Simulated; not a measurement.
# Al3Te3: results and run times by method

Al3Te3 has 6 atoms, and is taken here with a charge of +1 and with spin multiplicity 1. A run at the CCSD(T)/def2-SVP level (132 basis functions) needed 28 s, on 4 threads of an Arm Neoverse V1, building on an earlier run. Every run below took under a minute.

Neighbour distances: Te–Te 2.76 to 2.79 Å, Al–Te 2.73 to 3.22 Å, Al–Al 2.78 Å. Single points, computed with an electronic-structure code. Settings: no search from other starts. Each one ran with 4 threads of an Arm Neoverse V1.

| Method | Basis | Energy (hartree) | Correlation energy (hartree) | HOMO–LUMO gap (eV) | Wall time | Notes |
| --- | --- | --- | --- | --- | --- | --- |
| BLYP-D4 | def2-TZVP (261 functions) | −1531.19601 | – | 1.57 | 5.5 s | core potential; started from an earlier run |
| revPBE-D4 | def2-TZVP (261 functions) | −1531.31287 | – | 1.58 | 4.7 s | core potential; started from an earlier run |
| r²SCAN-D4 | def2-TZVP (261 functions) | −1531.51781 | – | 1.69 | 11 s | core potential; started from an earlier run |
| HF | STO-3G (108 functions) | −20358.50250 | – | 9.36 | 1.8 s |  |
| B3LYP-D4 | def2-TZVP (261 functions) | −1531.63608 | – | 2.71 | 9.5 s | core potential; started from an earlier run |
| PBE0-D4 | def2-TZVP (261 functions) | −1531.00520 | – | 2.97 | 14 s | core potential; started from an earlier run |
| MP2 | def2-TZVP (261 functions) | −1528.24617 | −1.57542 | – | 12 s | 27 frozen orbitals; core potential; started from an earlier run |
| CCSD(T) | def2-SVP (132 functions) | −1526.95197 | −0.57188 | – | 28 s | 27 frozen orbitals; core potential; started from an earlier run |

No ratio to BLYP-D4/def2-TZVP is drawn for the higher levels, because of different settings or a start from an earlier run.

The CCSD(T)/def2-SVP run was launched with `dft run in.yaml --threads 4 --pin off --events-out ev --progress --plain --max-ram 4787MiB`.

Times are wall-clock times, each measured once on a shared host, where other jobs can slow it. The times of the program are those of a development build of December 2026. The results hold for the settings shown, and need not be converged.
